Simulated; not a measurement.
# The cost of calculations on C4H6O

C4H6O has 11 atoms, and is taken here with a charge of +1 and with spin multiplicity 2. A run at the PBE0-DH/def2-TZVPP level (239 basis functions) took 16 s, on 4 threads of an Arm Neoverse V1. Every run below took under a minute.

Neighbour distances: C–O 1.39 Å, C–C 1.31 to 1.52 Å, O–H 0.96 Å, C–H 1.09 Å. Single points, computed with an electronic-structure code. Settings: unrestricted. Each run used 4 threads of an Arm Neoverse V1.

| Method | Basis | Energy (hartree) | Wall time | Notes |
| --- | --- | --- | --- | --- |
| SVWN5 | 6-31++G** (126 functions) | −228.85238 | 1.1 s | no search from other starts |
| r²SCANh | def2-SVP (100 functions) | −230.60573 | 14 s | scalar-relativistic; also forces |
| PBE0-DH | def2-TZVPP (239 functions) | −230.63737 | 16 s | 5 frozen orbitals |

No ratio to SVWN5/6-31++G** is drawn for r²SCANh/def2-SVP or PBE0-DH/def2-TZVPP, since the runs differ in settings.

The PBE0-DH/def2-TZVPP run was launched with `dft run in.yaml --threads 4 --pin off --events-out ev --progress --plain --max-ram 10444MiB`.

Times are wall-clock times, each measured once on a shared host, where other jobs can slow it. The times of the program are those of a development build of December 2026. Unless noted, its times include a search for a lower state from other starts. The results hold for the settings shown, and need not be converged.
